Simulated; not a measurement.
# What PBE and r²SCAN cost for RuNi3N3

The system is a crystal of composition RuNi3N3. A run at the r²SCAN level (7 atoms, 8×8×6 k mesh) finished in 45 s, on 1 thread of an Arm Neoverse V2. Every run below took under a minute.

Cell: 7 atoms, space group P4mm, edges of 3.744, 3.744 and 5.148 Å, angles of 90°, 10.31 Å³ per atom. Single points with forces and stress, computed with an electronic-structure code. Settings: no spin polarisation. Each run used 1 thread of an Arm Neoverse V2.
- PBE (plane waves to 420 eV with PAW; 6×6×4 mesh): 9.0 s; no gap, pressure 0.1 GPa, largest force 0.085 eV/Å
- r²SCAN (plane waves to 500 eV with PAW; 8×8×6 mesh): 45 s; no gap, pressure −5.7 GPa, largest force 0.172 eV/Å

No cost ratio is given, since the runs differ in settings.

The r²SCAN run was launched with `dft run input.yaml --threads 1 --pin off --max-ram 2560MiB --backend cpu --events-out ev --progress --plain --runs-dir out`.

Each time is the wall time of a single run on a shared host, where other jobs can slow it. The times of the program are those of a development build of December 2026. The results hold for the settings shown, and need not be converged.
